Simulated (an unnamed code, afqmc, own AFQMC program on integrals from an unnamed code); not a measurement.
# WNH2: results and run times by method

WNH2 has 4 atoms, and is taken here with a charge of +1 and with spin multiplicity 5, which need not be its ground state. A run at the CCSDT(Q)/def2-TZVPP level (115 basis functions) needed 6.4 min in the unnamed code, on one NVIDIA H100 GPU and 2 threads of an AMD EPYC 7R13 (Zen 3).

Neighbour distances: W–N 1.96 Å, N–H 1.01 Å. Single points, computed with the unnamed code. Settings: core potential.

| Method | Basis | Energy (hartree) | Correlation energy (hartree) | Wall time | Hardware | Notes |
| --- | --- | --- | --- | --- | --- | --- |
| PBE | def2-TZVPP (115 functions) | −122.68999 | – | 41 s | 1 × NVIDIA H100 + 2 threads, AMD EPYC 7R13 (Zen 3) | unrestricted |
| r²SCAN | def2-TZVPP (115 functions) | −122.73328 | – | 29 s | 1 × NVIDIA H100 + 2 threads, AMD EPYC 7R13 (Zen 3) | unrestricted |
| HF | def2-TZVPP (115 functions) | −121.78878 | – | 12 s | 1 thread, AMD EPYC 7R13 (Zen 3) | unrestricted |
| B3LYP | def2-TZVPP (115 functions) | −122.73956 | – | 15 s | 1 × NVIDIA H100 + 2 threads, AMD EPYC 7R13 (Zen 3) | unrestricted |
| PBE0 | def2-TZVPP (115 functions) | −122.64819 | – | 23 s | 1 × NVIDIA H100 + 2 threads, AMD EPYC 7R13 (Zen 3) | unrestricted |
| ωB97M-V | def2-TZVPP (115 functions) | −122.59918 | – | 18 s | 1 × NVIDIA H100 + 2 threads, AMD EPYC 7R13 (Zen 3) | unrestricted |
| B2PLYP | def2-TZVPP (115 functions) | −122.47776 | – | 30 s | 1 × NVIDIA H100 + 2 threads, AMD EPYC 7R13 (Zen 3) | 5 frozen orbitals; unrestricted |
| MP2 | def2-SVP (56 functions) | −121.94610 | −0.25258 | 3.5 s | 1 thread, AMD EPYC 7R43 (Zen 3) | 5 frozen orbitals; restricted open-shell |
| RPA@PBE | def2-TZVPP (115 functions) | −122.29583 | −0.54430 | 37 s | 1 × NVIDIA H100 + 2 threads, AMD EPYC 7R13 (Zen 3) | 5 frozen orbitals; unrestricted |
| CCSD(T) | def2-TZVPP (115 functions) | −122.12064 | −0.33186 | 33 s | 1 × NVIDIA H100 + 2 threads, AMD EPYC 7R13 (Zen 3) | 5 frozen orbitals; unrestricted |
| CCSDT(Q) | def2-TZVPP (115 functions) | −122.12434 | −0.33556 | 6.4 min | 1 × NVIDIA H100 + 2 threads, AMD EPYC 7R13 (Zen 3) | 5 frozen orbitals; unrestricted |

No ratio to PBE/def2-TZVPP is drawn for the higher levels, because of different hardware or settings or searches for a lower state. ⟨S²⟩ of the unrestricted determinant reaches 6.50, against 6.00 for a pure spin state. CCSDT(Q)/def2-TZVPP lies 3.70 millihartree below CCSD(T)/def2-TZVPP. The T1 diagnostic reaches 0.070, so coupled cluster is less dependable here than usual.

Another geometry was used too. Neighbour distances: W–N 1.86 Å, N–H 1.02 Å. Single point, run with afqmc (an in-house AFQMC program). Settings: def2-TZVP (83 functions); unrestricted; 12 correlated electrons; integrals made beforehand; AFQMC/HF (phaseless, with the HF trial state; statistical error 1.02 millihartree). Result: energy −122.10197 hartree.

The CCSDT(Q)/def2-TZVPP run was launched with `dft run in.yaml --threads 2 --pin off --events-out ev --progress --plain --max-ram 24576MiB --backend cuda --devices 0, --max-vram 18GiB`.

Times are wall-clock times, each measured once on a host shared with other jobs, which makes it rough. Other jobs may have used the GPU too. The unnamed code was a development build of December 2026, and later builds may differ in speed. Unless noted, its times include a search for a lower state from other starts. The results hold for the settings shown, and need not be converged.
